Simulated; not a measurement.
# The cost of calculations on LiSi64

The system is a supercell of composition LiSi64. A run at the HSE06 level (65 atoms, 1×1×1 shifted k mesh) finished in 66 s, on one NVIDIA H100 GPU and 2 threads of an AMD EPYC 7R13 (Zen 3). Every run below took under five minutes.

Cell: 65 atoms, edges of 10.866 Å, angles of 90°, 19.74 Å³ per atom. Single points with forces, populations and analysis of states, run with an electronic-structure code. Settings: a 1×1×1 shifted k mesh; spin-polarised; symmetry off. Hardware for each run: one NVIDIA H100 GPU and 2 threads of an AMD EPYC 7R13 (Zen 3).
- LDA (plane waves to 420 eV with PAW): 6.2 s; gap 0.02 eV, largest force 0.054 eV/Å, net moment 0.67 μB
- PBE (plane waves to 420 eV with PAW): 6.9 s; gap 0.04 eV, largest force 0.023 eV/Å, net moment 0.96 μB
- r²SCAN (plane waves to 500 eV with PAW): 16 s; gap 0.07 eV, largest force 0.054 eV/Å, net moment 0.97 μB
- HSE06 (plane waves to 420 eV with PAW): 66 s; largest force 0.077 eV/Å
- PBE0 (plane waves to 420 eV with PAW): 74 s; largest force 0.082 eV/Å

No ratio to PBE is drawn for r²SCAN, HSE06 or PBE0, because of different settings or searches for a lower state. At one k point in this cell, the results of HSE06 and PBE0 may be off.

The HSE06 run was launched with `dft run in.yaml --threads 2 --pin off --max-ram 20900MiB --runs-dir r --events-out ev --progress --plain --backend cuda --devices 0, --max-vram 18GiB`.

Times are wall-clock times, each measured once on a host shared with other jobs, which makes it rough. Other jobs may have used the GPU too. The program was a development build of December 2026, and later builds may differ in speed. With spin, its times can include a search for a lower state. Gaps lie between the cell's highest filled and lowest empty level on the k mesh. Results belong to these settings; their convergence is not shown here.
